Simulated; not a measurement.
# The cost of calculations on Ga4Sb3P

The system is a crystal of composition Ga4Sb3P. A run at the HSE06 level (8 atoms, 4×4×4 k mesh) needed 2.4 min, on one NVIDIA H100 GPU and 2 threads of an AMD EPYC 7R13 (Zen 3). Every run below took under five minutes.

Cell: 8 atoms, space group I-42m, edges of 7.288 Å, angles of 131.7°, 131.7° and 70.7°, 26.41 Å³ per atom. Single points with forces, stress and bands on a path, computed with an electronic-structure code. Settings: no spin polarisation.
- PBE (plane waves to 420 eV with PAW; 6×6×6 mesh): 33 s on 2 threads of an AMD EPYC 7R13 (Zen 3); gap 0.28 eV, pressure 2.0 GPa, largest force 0.040 eV/Å
- r²SCAN (plane waves to 500 eV with PAW; 6×6×6 mesh): 32 s on 2 threads of an AMD EPYC 7R13 (Zen 3); gap 0.70 eV, pressure 0.0 GPa, largest force 0.004 eV/Å
- HSE06 (plane waves to 420 eV with PAW; 4×4×4 mesh): 2.4 min on one NVIDIA H100 GPU and 2 threads of an AMD EPYC 7R13 (Zen 3); gap 1.05 eV, pressure 0.2 GPa, largest force 0.025 eV/Å
- PBE0 (plane waves to 420 eV with PAW; 4×4×4 mesh; also fields on a grid): 96 s on one NVIDIA H100 GPU and 2 threads of an AMD EPYC 7R13 (Zen 3); gap 1.61 eV, pressure 0.0 GPa, largest force 0.027 eV/Å

No ratio to PBE is drawn for r²SCAN, HSE06 or PBE0, since the runs differ in hardware or settings.

Starting cell: 8 atoms, space group I-42m, edges of 7.377 Å, angles of 131.7°, 131.7° and 70.7°, 27.40 Å³ per atom. Relaxation of cell and atoms, computed with an electronic-structure code. Settings: plane waves to 500 eV with PAW; a 6×6×6 k mesh; no spin polarisation. r²SCAN took 1.7 min on 2 threads of an AMD EPYC 7R13 (Zen 3). Result: relaxed volume 26.41 Å³/atom, gap 0.70 eV.

The r²SCAN (relaxation) run was launched with `dft run input.yaml --threads 2 --pin off --max-ram 20275MiB --backend cpu --events-out ev --progress --plain --runs-dir out`.

Times are wall-clock times, each measured once on a host shared with other jobs, which makes it rough. Other jobs may have used the GPU too. The times of the program are those of a development build of December 2026. Gaps are read on the k mesh, which can miss the band edges. The results hold for the settings shown, and need not be converged.
